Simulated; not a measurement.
The cost of calculations on SiNH9O

SiNH9O has 12 atoms, and is taken here as neutral and with spin multiplicity 1. A run at the CCSD(T)/def2-TZVPP level (230 basis functions) took 1.8 min, on 4 threads of an Intel Xeon at 2.5 GHz. Every run below took under five minutes.

Neighbour distances include: Si–N 1.74 Å, Si–H 1.48 to 1.49 Å, O–H 0.96 to 0.97 Å, N–H 1.01 Å. No bond of normal length joins SiNH5, H2 and H2O, which come within 1.99 Å. The geometry need not be a minimum. Single points, computed with an electronic-structure code. Hardware for each run: 4 threads of an Intel Xeon at 2.5 GHz.

Method     Basis                       Energy (hartree)  Correlation energy (hartree)  HOMO–LUMO gap (eV)  Wall time  Notes
LDA        def2-TZVPP (230 functions)  −422.69894        –                             –                   4.1 s
PBE-D4     def2-TZVPP (230 functions)  −424.63429        –                             –                   5.5 s
B97M-V     def2-TZVPP (230 functions)  −424.83569        –                             –                   13 s
r²SCAN-D4  def2-TZVPP (230 functions)  −424.84593        –                             –                   6.5 s
HF         STO-3G (28 functions)       −418.33519        –                             –                   0.46 s
B3LYP-D4   def2-TZVPP (230 functions)  −424.99474        –                             –                   6.0 s
PBE0-D4    def2-TZVPP (230 functions)  −424.67315        –                             8.09                7.0 s
ωB97M-V    def2-TZVPP (230 functions)  −424.84990        –                             –                   15 s
B2PLYP     def2-TZVPP (230 functions)  −424.72584        –                             –                   15 s       7 frozen orbitals
MP2        def2-QZVPP (454 functions)  −424.26617        −0.70006                      –                   45 s       7 frozen orbitals
RPA@PBE    def2-TZVPP (230 functions)  −424.62238        −1.11205                      –                   12 s       7 frozen orbitals
CCSD(T)    def2-TZVPP (230 functions)  −424.26526        −0.71590                      –                   1.8 min    7 frozen orbitals

At the same numerical settings on the same kind of machine, ωB97M-V/def2-TZVPP took about 1.2 times as long as B97M-V/def2-TZVPP, RPA@PBE/def2-TZVPP about as long and CCSD(T)/def2-TZVPP about 8.7 times. No ratio to B97M-V/def2-TZVPP is drawn for PBE0-D4/def2-TZVPP, B2PLYP/def2-TZVPP or MP2/def2-QZVPP, because of different settings or possibly different loads on the hosts.

The CCSD(T)/def2-TZVPP run was launched with:
    dft run in.yaml --threads 4 --pin off --events-out ev --progress --plain --max-ram 9574MiB

Times are wall-clock times, each measured once on a host shared with other jobs, which makes it rough. The program was a development build of December 2026, and later builds may differ in speed. Unless noted, its times include a search for a lower state from other starts. The results hold for the settings shown, and need not be converged.
